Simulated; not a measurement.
# Timings for CH3NZn: PBE, CCSD(T) and more

CH3NZn has 6 atoms, and is taken here as neutral and with spin multiplicity 1. A run at the CCSD(T)/def2-TZVPP level (168 basis functions) finished in 46 s, on 2 threads of an Arm Neoverse V1. Every run below took under a minute.

Neighbour distances include: Zn–C 1.96 Å, C–N 1.27 Å, Zn–H 1.54 Å, N–H 1.03 Å. Single points, computed with an electronic-structure code. Settings: def2-TZVPP (168 functions). Each run used 2 threads of an Arm Neoverse V1.
- PBE-D4: 2.1 s; energy −1873.65875 hartree
- r²SCAN-D4: 4.2 s; energy −1873.96926 hartree
- B3LYP-D4: 3.3 s; energy −1874.10165 hartree
- PBE0-D4: 2.8 s; energy −1873.67766 hartree, HOMO–LUMO gap 5.49 eV
- ωB97M-V: 9.0 s; energy −1873.90242 hartree
- CCSD(T) (11 frozen orbitals): 46 s; energy −1872.72302 hartree, correlation energy −0.87942 hartree

On like hardware and at like settings, r²SCAN-D4 took about 2.0 times as long as PBE-D4, ωB97M-V about 4.4 times and CCSD(T) about 22 times.

The CCSD(T) run was launched with `dft run in.yaml --threads 2 --pin off --events-out ev --progress --plain --max-ram 4352MiB`.

Times are wall-clock times, each measured once on a host shared with other jobs, which makes it rough. The times of the program are those of a development build of December 2026. Unless noted, its times include a search for a lower state from other starts. The results hold for the settings shown, and need not be converged.
